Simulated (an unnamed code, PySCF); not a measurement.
# Si2H3F3: results and run times by method

Si2H3F3 (SMILES F[SiH2][SiH](F)F) has 8 atoms, and is taken here as neutral and with spin multiplicity 1. A run at the CCSD(T)/def2-TZVPP level (219 basis functions) finished in 60 s in the unnamed code, on 4 threads of an AMD EPYC 7B13 (Zen 3).

Neighbour distances: Si–Si 2.36 Å, Si–F 1.59 to 1.60 Å, Si–H 1.48 Å. Single points, run with the unnamed code. Each one ran with 4 threads of an AMD EPYC 7B13 (Zen 3).

| Method | Basis | Energy (hartree) | Correlation energy (hartree) | HOMO–LUMO gap (eV) | Dipole (D) | Wall time | Notes |
| --- | --- | --- | --- | --- | --- | --- | --- |
| LDA | def2-TZVPP (219 functions) | −876.41980 | – | 5.03 | – | 0.80 s |  |
| revPBE-D4 | def2-TZVPP (219 functions) | −880.44126 | – | 5.30 | – | 1.2 s |  |
| B97M-V | def2-TZVPP (219 functions) | −880.40290 | – | 5.72 | – | 5.0 s |  |
| r²SCAN-D4 | def2-TZVPP (219 functions) | −880.48725 | – | 5.84 | 1.11 | 2.5 s | also forces |
| HSE06-D4 | def2-TZVPP (219 functions) | −880.10657 | – | 6.62 | – | 2.0 s |  |
| PBE0-D4 | def2-TZVPP (219 functions) | −880.13213 | – | 7.40 | – | 1.8 s |  |
| r²SCANh-D4 | def2-TZVPP (219 functions) | −880.46796 | – | 6.62 | – | 2.8 s |  |
| PBE-QIDH | def2-TZVPP (219 functions) | −879.92843 | – | – | – | 3.2 s | 13 frozen orbitals |
| MP2 | def2-QZVPP (401 functions) | −879.39433 | −1.07497 | – | – | 9.5 s | 13 frozen orbitals |
| RPA@PBE | def2-TZVPP (219 functions) | −879.76123 | −1.54956 | – | – | 2.7 s | 13 frozen orbitals |
| CCSD(T) | def2-TZVPP (219 functions) | −879.32480 | −1.03891 | – | – | 60 s | 13 frozen orbitals |

At the same numerical settings on the same kind of machine, PBE-QIDH/def2-TZVPP took about 2.6 times as long as revPBE-D4/def2-TZVPP, RPA@PBE/def2-TZVPP about 2.2 times and CCSD(T)/def2-TZVPP about 50 times. No ratio to revPBE-D4/def2-TZVPP is drawn for r²SCAN-D4/def2-TZVPP or MP2/def2-QZVPP, since the runs differ in settings.

Another geometry was used too. Neighbour distances: Si–Si 2.35 Å, Si–F 1.59 to 1.60 Å, Si–H 1.48 to 1.49 Å. Single points, computed with PySCF 2.14.0.

| Method | Basis | Energy (hartree) | HOMO–LUMO gap (eV) | Dipole (D) | Hardware | Notes |
| --- | --- | --- | --- | --- | --- | --- |
| PBE | cc-pVTZ (200 functions) | −880.04289 | 5.26 | 1.98 | 1 thread, Intel Xeon at 2.7 GHz | also forces |
| HF | def2-SVP (93 functions) | −877.66948 | 14.36 | 2.83 | 1 thread, Intel Xeon at 2.7 GHz | also forces |
| PBE0 | def2-SVP (93 functions) | −879.52320 | 7.69 | 2.31 | 1 thread, Intel Xeon at 2.7 GHz | also forces |
| B2PLYP | def2-SVP (93 functions) | −879.58213 | – | – | 1 thread, Arm Neoverse V2 | 13 frozen orbitals |

Neighbour distances at the start: Si–Si 2.29 Å, Si–F 1.60 to 1.61 Å, Si–H 1.45 to 1.46 Å. Geometry optimisation, computed with the unnamed code. Settings: def2-TZVP (185 functions). PBE0-D4 took 31 s on one NVIDIA H100 GPU and 2 threads of an AMD EPYC 7R13 (Zen 3). Result: energy −880.13144 hartree, dipole 1.19 D.

The CCSD(T)/def2-TZVPP run was launched with `dft run in.yaml --threads 4 --pin off --events-out ev --progress --plain --max-ram 10444MiB`.

Each time is the wall time of a single run on a host shared with other jobs, which makes it rough. Other jobs may have used the GPU too. The times of the unnamed code are those of a development build of December 2026. Unless noted, its times include a search for a lower state from other starts. Results belong to these settings; their convergence is not shown here.
